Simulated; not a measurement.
# What PBE and RPA@HF cost for Hg3

Hg3 has 3 atoms, and is taken here as neutral and with spin multiplicity 1. A run at the RPA@HF/def2-TZVPD level (138 basis functions) finished in 2.2 s, on 4 threads of an Arm Neoverse V1. Every run below took under ten seconds.

Neighbour distances: Hg–Hg 2.88 Å. Single points, run with an electronic-structure code. Settings: core potential. Each one ran with 4 threads of an Arm Neoverse V1.

| Method | Basis | Energy (hartree) | Correlation energy (hartree) | HOMO–LUMO gap (eV) | Wall time | Notes |
| --- | --- | --- | --- | --- | --- | --- |
| PBE | def2-TZVP (129 functions) | −460.66104 | – | 3.17 | 1.1 s | no search from other starts; started from an earlier run |
| r²SCAN | def2-TZVP (129 functions) | −460.74897 | – | 3.56 | 2.7 s | no search from other starts; started from an earlier run |
| PBE0 | def2-TZVP (129 functions) | −460.53439 | – | 4.31 | 1.6 s |  |
| RPA@HF | def2-TZVPD (138 functions) | −458.93376 | −1.30884 | – | 2.2 s | no frozen orbitals; no search from other starts |

No ratio to PBE/def2-TZVP is drawn for r²SCAN/def2-TZVP, PBE0/def2-TZVP or RPA@HF/def2-TZVPD, because of different settings or a start from an earlier run.

The RPA@HF/def2-TZVPD run was launched with `dft run in.yaml --threads 4 --pin off --events-out ev --progress --plain --max-ram 3916MiB`.

Times are wall-clock times, each measured once on a shared host, where other jobs can slow it. The program was a development build of December 2026, and later builds may differ in speed. Unless noted, its times include a search for a lower state from other starts. The results hold for the settings shown, and need not be converged.
